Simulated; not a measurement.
# What LDA and CCSD(T) cost for C6H13Br

C6H13Br (SMILES CCCCCCBr) has 20 atoms, and is taken here as neutral and with spin multiplicity 1. A run at the CCSD(T)/def2-TZVPP level (416 basis functions) took 58 s, on one NVIDIA H100 GPU and 2 threads of an AMD EPYC 7R13 (Zen 3).

Neighbour distances: C–Br 1.95 Å, C–C 1.51 to 1.52 Å, C–H 1.09 to 1.10 Å. Single points, computed with an electronic-structure code. Hardware for each run: one NVIDIA H100 GPU and 2 threads of an AMD EPYC 7R13 (Zen 3).

| Method | Basis | Energy (hartree) | Correlation energy (hartree) | HOMO–LUMO gap (eV) | Dipole (D) | Wall time | Notes |
| --- | --- | --- | --- | --- | --- | --- | --- |
| LDA | def2-TZVPP (416 functions) | −2804.90694 | – | 5.55 | – | 2.6 s |  |
| revPBE-D4 | def2-TZVPP (416 functions) | −2810.47132 | – | 5.67 | – | 4.0 s |  |
| B97M-V | def2-TZVPP (416 functions) | −2810.26850 | – | 6.36 | – | 4.0 s |  |
| r²SCAN-D4 | def2-TZVPP (416 functions) | −2810.55887 | – | 6.21 | 2.17 | 6.0 s | also forces |
| HSE06-D4 | def2-TZVPP (416 functions) | −2810.13141 | – | 7.18 | – | 6.5 s |  |
| LC-ωPBE | def2-TZVPP (416 functions) | −2810.22623 | – | 13.08 | – | 7.0 s |  |
| PBE0-D4 | def2-TZVPP (416 functions) | −2810.14328 | – | 7.96 | – | 5.5 s |  |
| B2PLYP | def2-TZVPP (416 functions) | −2810.10554 | – | – | – | 8.5 s | 15 frozen orbitals |
| MP2 | def2-QZVPP (821 functions) | −2809.06671 | −1.71448 | – | – | 27 s | 15 frozen orbitals |
| RPA@PBE | def2-TZVPP (416 functions) | −2809.40825 | −2.18704 | – | – | 8.0 s | 15 frozen orbitals |
| CCSD(T) | def2-TZVPP (416 functions) | −2808.74741 | −1.45557 | – | – | 58 s | 15 frozen orbitals |

No ratio to LDA/def2-TZVPP is drawn for the higher levels, because of different settings or a GPU on a shared host.

The CCSD(T)/def2-TZVPP run was launched with `dft run in.yaml --threads 2 --pin off --events-out ev --progress --plain --max-ram 32768MiB --backend cuda --devices 0, --max-vram 18GiB`.

Each time is the wall time of a single run on a host shared with other jobs, which makes it rough. Other jobs may have used the GPU too. The times of the program are those of a development build of December 2026. Unless noted, its times include a search for a lower state from other starts. The results hold for the settings shown, and need not be converged.
